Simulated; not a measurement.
# The cost of calculations on NaLiCl

NaLiCl has 3 atoms, and is taken here as neutral and with spin multiplicity 2. A run at the MP2/def2-TZVPD level (92 basis functions) needed 6.5 s, on 1 thread of an Arm Neoverse N1. Every run below took under ten seconds.

Neighbour distances: Na–Cl 2.14 Å. No bond of normal length joins NaCl and Li, which come within 2.94 Å. Single point with forces, run with an electronic-structure code. Settings: def2-SVPD (57 functions); unrestricted. PBE0-D4 took 5.7 s on 1 thread of an Arm Neoverse V2. Result: energy −629.58459 hartree, dipole 7.20 D.

Another geometry was used too. Neighbour distances: Na–Cl 2.14 Å. No bond of normal length joins NaCl and Li, which come within 3.64 Å. Single point with forces, run with an electronic-structure code. Settings: def2-TZVPD (92 functions); unrestricted. MP2 took 6.5 s on 1 thread of an Arm Neoverse N1. Result: energy −629.26452 hartree, correlation energy −0.39598 hartree.

The MP2/def2-TZVPD run was launched with `dft run input.yaml --threads 1 --pin off --max-ram 2560MiB --backend cpu --events-out ev --progress --plain --runs-dir out`.

Times are wall-clock times, each measured once on a shared host, where other jobs can slow it. The times of the program are those of a development build of December 2026. Unless noted, its times include a search for a lower state from other starts. The results hold for the settings shown, and need not be converged.
